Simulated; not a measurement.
# C2H5BOSi at 2 levels of theory: results, times and hardware

C2H5BOSi has 10 atoms, and is taken here with a charge of +1 and with spin multiplicity 2. A run at the MP2/def2-TZVPP level (236 basis functions) took 68 s, on 2 threads of an Intel Xeon Platinum 8488C (Sapphire Rapids). Every run below took under five minutes.

Neighbour distances include: Si–O 1.65 Å, Si–C 1.82 Å, B–O 1.35 Å, C–C 1.21 Å. Single point, run with an electronic-structure code. Settings: def2-TZVPP (236 functions); unrestricted. MP2 (no frozen orbitals) took 68 s on 2 threads of an Intel Xeon Platinum 8488C (Sapphire Rapids). Result: energy −467.79531 hartree, correlation energy −0.90680 hartree.

Another geometry was used too. Neighbour distances include: Si–O 1.68 Å, Si–C 1.88 Å, B–O 1.35 Å, C–C 1.28 Å. The geometry need not be a minimum. Single point, computed with an electronic-structure code. Settings: pcseg-2 (224 functions); restricted open-shell; density fitting. BLYP took 15 s on 2 threads of an Intel Xeon Platinum 8488C (Sapphire Rapids). Result: energy −468.43917 hartree.

The MP2/def2-TZVPP run was launched with `dft run in.yaml --threads 2 --pin off --events-out ev --progress --plain --max-ram 4352MiB`.

Times are wall-clock times, each measured once on a host shared with other jobs, which makes it rough. The program was a development build of December 2026, and later builds may differ in speed. Unless noted, its times include a search for a lower state from other starts. Results belong to these settings; their convergence is not shown here.
